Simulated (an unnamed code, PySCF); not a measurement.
How long does full CI take for C2H3?

C2H3 has 5 atoms, and is taken here with a charge of +1 and with spin multiplicity 1. A run at the full CI/STO-3G level (13 basis functions) needed 0.90 s in the unnamed code, on 1 thread of an Arm Neoverse V2. Every run below took under ten seconds.

Neighbour distances: C–C 1.29 Å, C–H 1.06 to 1.09 Å. Single points, computed with the unnamed code. Settings: STO-3G (13 functions). Each one ran with 1 thread of an Arm Neoverse V2.

Method    Energy (hartree)  Correlation energy (hartree)  Wall time  Notes
BLYP      −76.57226         –                             0.54 s
PBE       −76.50625         –                             0.54 s
r²SCAN    −76.56740         –                             1.2 s
HF        −76.12904         –                             0.06 s
B3LYP     −76.61301         –                             0.56 s
PBE0      −76.51961         –                             0.54 s
ωB97M-V   −76.59964         –                             9.0 s
B2PLYP    −76.49031         –                             0.70 s     2 frozen orbitals
MP2       −76.24170         −0.11266                      0.06 s     2 frozen orbitals
RPA@PBE   −76.34134         −0.22533                      0.78 s     2 frozen orbitals
CCSD(T)   −76.27760         −0.14857                      0.08 s     2 frozen orbitals
CCSDT     −76.27805         −0.14901                      0.14 s     2 frozen orbitals
CCSDT(Q)  −76.27854         −0.14950                      0.16 s     2 frozen orbitals
CCSDTQ    −76.27856         −0.14953                      1.3 s      2 frozen orbitals
full CI   −76.27860         –                             0.90 s     2 frozen orbitals

With matching settings and hardware, ωB97M-V took about 7.4 times as long as r²SCAN. No ratio to r²SCAN is drawn for the other higher levels, because of different settings or a very short run. CCSDTQ lies 0.96 millihartree below CCSD(T).

The geometry is the same as above. Single points, run with PySCF 2.14.0. Settings: STO-6G (13 functions). Each run used 1 thread of an Arm Neoverse V2.

Method    Energy (hartree)  Correlation energy (hartree)  HOMO–LUMO gap (eV)  Notes
PBE       −77.26194         –                             2.18
r²SCAN    −77.32487         –                             2.87
PBE0      −77.27250         –                             4.90
B2PLYP    −77.24482         –                             –                   2 frozen orbitals
MP2       −76.99116         −0.11393                      –                   2 frozen orbitals
CISD      −77.01526         −0.13802                      –                   2 frozen orbitals
CCSD(T)   −77.02761         −0.15038                      –                   2 frozen orbitals
CCSDT(Q)  −77.02856         −0.15133                      –                   2 frozen orbitals

No ratio to PBE is drawn for the higher levels, because of a very short run. CCSDT(Q) lies 0.95 millihartree below CCSD(T).

The full CI/STO-3G run was launched with:
    dft run input.yaml --threads 1 --pin off --max-ram 2610MiB --events-out events.jsonl --progress --plain --runs-dir runs

Each time is the wall time of a single run on a shared host, where other jobs can slow it. The times of the unnamed code are those of a development build of December 2026. Unless noted, its times include a search for a lower state from other starts. Results belong to these settings; their convergence is not shown here.
